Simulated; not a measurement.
What HF and r²SCAN cost for C2H2GeSi

C2H2GeSi (SMILES C=[C]1[Si]#[Ge]1) has 6 atoms, and is taken here as neutral and with spin multiplicity 3, which need not be its ground state. A run at the r²SCAN-D4/def2-SVP level (88 basis functions) needed 5.4 s, on 2 threads of an Intel Xeon at 2.5 GHz (Skylake/Cascade Lake). Every run below took under ten seconds.

Neighbour distances include: Ge–Si 2.47 Å, Ge–C 1.97 Å, Si–C 1.87 Å, C–C 1.34 Å. Single points, run with an electronic-structure code. Settings: unrestricted. Hardware for each run: 2 threads of an Intel Xeon at 2.5 GHz (Skylake/Cascade Lake).

Method     Basis                    Energy (hartree)  Wall time  Notes
r²SCAN-D4  def2-SVP (88 functions)  −2443.30399       5.4 s      no search from other starts
HF         STO-3G (39 functions)    −2413.16407       2.5 s

No cost ratio is given, since the runs differ in settings. ⟨S²⟩ of the unrestricted determinant reaches 2.30, against 2.00 for a pure spin state.

The r²SCAN-D4/def2-SVP run was launched with:
    dft run input.yaml --threads 2 --pin off --max-ram 4350MiB --events-out events.jsonl --progress --plain --runs-dir runs

Each time is the wall time of a single run on a host shared with other jobs, which makes it rough. The times of the program are those of a development build of December 2026. Unless noted, its times include a search for a lower state from other starts. Results belong to these settings; their convergence is not shown here.
